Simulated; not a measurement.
# What PBE and B3LYP cost for OsN

The system is a crystal of composition OsN. A run at the B3LYP level (4 atoms, 10×7×6 k mesh) needed 87 s, on 2 threads of an AMD EPYC 9R45 (Zen 5). Every run below took under five minutes.

Cell: 4 atoms, space group Pmn2_1, edges of 2.789, 3.732 and 4.259 Å, angles of 90°, 11.08 Å³ per atom. Single points with forces and stress, computed with an electronic-structure code. Settings: plane waves to 420 eV with PAW; a 10×7×6 k mesh; no spin polarisation.

| Method | Gap (eV) | Pressure (GPa) | Largest force (eV/Å) | Wall time | Hardware | Notes |
| --- | --- | --- | --- | --- | --- | --- |
| PBE | none | −2.8 | 0.115 | 4.8 s | 2 threads, Arm Neoverse V1 |  |
| B3LYP | none | −1.7 | 0.598 | 87 s | 2 threads, AMD EPYC 9R45 (Zen 5) | also fields on a grid |

No ratio is drawn from the two times, since the runs differ in hardware and settings.

The B3LYP run was launched with `dft run input.yaml --threads 2 --pin off --max-ram 5632MiB --backend cpu --events-out ev --progress --plain --runs-dir out`.

Each time is the wall time of a single run on a host shared with other jobs, which makes it rough. The program was a development build of December 2026, and later builds may differ in speed. The results hold for the settings shown, and need not be converged.
